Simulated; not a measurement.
# Timings for Si3H4Cl2: HF and r²SCAN

Si3H4Cl2 (SMILES Cl[SiH2][Si][SiH2]Cl) has 9 atoms, and is taken here as neutral and with spin multiplicity 1. A run at the r²SCAN-D4/def2-SVP level (110 basis functions) finished in 1.5 s, on 2 threads of an Intel Xeon 6975P-C (Granite Rapids). Every run below took under ten seconds.

Neighbour distances: Si–Cl 2.07 Å, Si–Si 2.32 Å, Si–H 1.47 Å. Single points, computed with an electronic-structure code. Each run used 2 threads of an Intel Xeon 6975P-C (Granite Rapids).
- r²SCAN-D4 (def2-SVP, 110 functions; no search from other starts): 1.5 s; energy −1790.59975 hartree, HOMO–LUMO gap 1.48 eV
- HF (STO-3G, 49 functions): 0.18 s; energy −1768.35070 hartree

No cost ratio is given, since the runs differ in settings.

The r²SCAN-D4/def2-SVP run was launched with `dft run input.yaml --threads 2 --pin off --max-ram 4350MiB --events-out events.jsonl --progress --plain --runs-dir runs`.

Times are wall-clock times, each measured once on a host shared with other jobs, which makes it rough. The times of the program are those of a development build of December 2026. Unless noted, its times include a search for a lower state from other starts. The results hold for the settings shown, and need not be converged.
